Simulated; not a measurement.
# Si2N3H7 at 4 levels of theory: results, times and hardware

Si2N3H7 (SMILES N[Si](N)=N[SiH3]) has 12 atoms, and is taken here as neutral and with spin multiplicity 1. A run at the CCSD(T)/def2-SVP level (113 basis functions) needed 23 s, on 2 threads of an Intel Xeon at 2.5 GHz (Skylake/Cascade Lake).

Neighbour distances: Si–N 1.57 to 1.70 Å, Si–H 1.50 Å, N–H 1.01 Å. Single points, computed with an electronic-structure code. Each run used 2 threads of an Intel Xeon at 2.5 GHz (Skylake/Cascade Lake).
- PBE0 (def2-TZVPD, 260 functions; also forces): 16 s; energy −747.19167 hartree, HOMO–LUMO gap 5.96 eV, dipole 5.89 D
- MP2 (def2-TZVPP, 275 functions; 13 frozen orbitals): 20 s; energy −746.34669 hartree, correlation energy −0.86447 hartree
- CCSD(T) (def2-SVP, 113 functions; 13 frozen orbitals): 23 s; energy −745.81570 hartree, correlation energy −0.75693 hartree

No ratio to PBE0/def2-TZVPD is drawn for MP2/def2-TZVPP or CCSD(T)/def2-SVP, since the runs differ in settings.

Another geometry was used too. Neighbour distances: Si–N 1.62 to 1.71 Å, Si–H 1.47 to 1.48 Å, N–H 1.00 to 1.01 Å. Single point, run with an electronic-structure code. Settings: def2-SVP (113 functions); no search from other starts. r²SCAN-D4 took 5.1 s on 2 threads of an Intel Xeon at 2.5 GHz (Skylake/Cascade Lake). Result: energy −747.06414 hartree.

The CCSD(T)/def2-SVP run was launched with `dft run input.yaml --threads 2 --pin off --max-ram 4350MiB --events-out events.jsonl --progress --plain --runs-dir runs`.

Times are wall-clock times, each measured once on a shared host, where other jobs can slow it. The program was a development build of December 2026, and later builds may differ in speed. Unless noted, its times include a search for a lower state from other starts. The results hold for the settings shown, and need not be converged.
